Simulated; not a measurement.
# How long does CCSD(T) take for WH3O3Cl2F?

WH3O3Cl2F (SMILES [OH][W]([OH])([OH])([F])([Cl])[Cl]) has 10 atoms, and is taken here as neutral and with spin multiplicity 1. A run at the CCSD(T)/def2-TZVPP level (306 basis functions) took 12 s, on one NVIDIA H100 GPU and 2 threads of an AMD EPYC 7R13 (Zen 3).

Neighbour distances: W–Cl 2.31 to 2.36 Å, W–F 1.90 Å, W–O 1.85 to 1.86 Å, O–H 0.96 Å. Single points, run with an electronic-structure code. Settings: core potential.

| Method | Basis | Energy (hartree) | Correlation energy (hartree) | HOMO–LUMO gap (eV) | Dipole (D) | Wall time | Hardware | Notes |
| --- | --- | --- | --- | --- | --- | --- | --- | --- |
| LDA | def2-TZVPP (306 functions) | −1309.97381 | – | 2.81 | – | 3.0 s | 1 × NVIDIA H100 + 2 threads, AMD EPYC 7R13 (Zen 3) |  |
| revPBE-D4 | def2-TZVPP (306 functions) | −1315.09028 | – | 2.87 | – | 2.7 s | 1 × NVIDIA H100 + 2 threads, AMD EPYC 7R13 (Zen 3) |  |
| B97M-V | def2-TZVPP (306 functions) | −1314.92519 | – | 3.27 | – | 2.8 s | 1 × NVIDIA H100 + 2 threads, AMD EPYC 7R13 (Zen 3) |  |
| r²SCAN-D4 | def2-TZVPP (306 functions) | −1315.11073 | – | 3.19 | 0.40 | 2.3 s | 1 × NVIDIA H100 + 2 threads, AMD EPYC 7R13 (Zen 3) | also forces |
| HF | def2-mTZVPP (201 functions) | −1311.45195 | – | – | – | 2.9 s | 2 threads, AMD EPYC 7R13 (Zen 3) | density fitting |
| HSE06-D4 | def2-TZVPP (306 functions) | −1314.58377 | – | 4.11 | – | 4.3 s | 1 × NVIDIA H100 + 2 threads, AMD EPYC 7R13 (Zen 3) |  |
| LC-ωPBE | def2-TZVPP (306 functions) | −1314.82596 | – | 9.78 | – | 2.7 s | 1 × NVIDIA H100 + 2 threads, AMD EPYC 7R13 (Zen 3) |  |
| PBE0-D4 | def2-TZVPP (306 functions) | −1314.61383 | – | 4.89 | – | 3.1 s | 1 × NVIDIA H100 + 2 threads, AMD EPYC 7R13 (Zen 3) |  |
| B2PLYP | def2-TZVPP (306 functions) | −1314.68575 | – | – | – | 4.3 s | 1 × NVIDIA H100 + 2 threads, AMD EPYC 7R13 (Zen 3) | 14 frozen orbitals |
| MP2 | def2-QZVPP (539 functions) | −1313.64042 | −2.06049 | – | – | 7.0 s | 1 × NVIDIA H100 + 2 threads, AMD EPYC 7R13 (Zen 3) | 14 frozen orbitals |
| RPA@PBE | def2-TZVPP (306 functions) | −1314.20483 | −2.80161 | – | – | 6.0 s | 1 × NVIDIA H100 + 2 threads, AMD EPYC 7R13 (Zen 3) | 14 frozen orbitals |
| CCSD(T) | def2-TZVPP (306 functions) | −1313.48919 | −1.95117 | – | – | 12 s | 1 × NVIDIA H100 + 2 threads, AMD EPYC 7R13 (Zen 3) | 14 frozen orbitals |

No ratio to LDA/def2-TZVPP is drawn for the higher levels, because of different settings or a GPU on a shared host.

The CCSD(T)/def2-TZVPP run was launched with `dft run in.yaml --threads 2 --pin off --events-out ev --progress --plain --max-ram 20480MiB --backend cuda --devices 0, --max-vram 18GiB`.

Each time is the wall time of a single run on a shared host, where other jobs can slow it. Other jobs may have used the GPU too. The times of the program are those of a development build of December 2026. Unless noted, its times include a search for a lower state from other starts. The results hold for the settings shown, and need not be converged.
